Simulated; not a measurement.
# Timings for C2H3NTe: revPBE0 and r²SCAN0

C2H3NTe (SMILES [TeH]C1=NC1) has 7 atoms, and is taken here as neutral and with spin multiplicity 3, which need not be its ground state. A run at the r²SCAN0/ANO-RCC-VTZP level (200 basis functions) finished in 64 s, on 2 threads of an Intel Xeon at 2.6 GHz.

Neighbour distances include: C–Te 2.06 Å, C–N 1.25 to 1.52 Å, C–C 1.45 Å, Te–H 1.66 Å. Single points, run with an electronic-structure code. Settings: unrestricted. Each one ran with 2 threads of an Intel Xeon at 2.6 GHz.

| Method | Basis | Energy (hartree) | Dipole (D) | Wall time | Notes |
| --- | --- | --- | --- | --- | --- |
| revPBE0-D3(BJ)-ATM | x2c-TZVPPall (195 functions) | −6926.37205 | – | 31 s |  |
| r²SCAN0 | ANO-RCC-VTZP (200 functions) | −6926.29654 | 1.95 | 64 s | also forces |

No cost ratio is given, since the runs differ in settings.

The r²SCAN0/ANO-RCC-VTZP run was launched with `dft run in.yaml --threads 2 --pin off --events-out ev --progress --plain --max-ram 4352MiB`.

Times are wall-clock times, each measured once on a shared host, where other jobs can slow it. The program was a development build of December 2026, and later builds may differ in speed. Unless noted, its times include a search for a lower state from other starts. The results hold for the settings shown, and need not be converged.
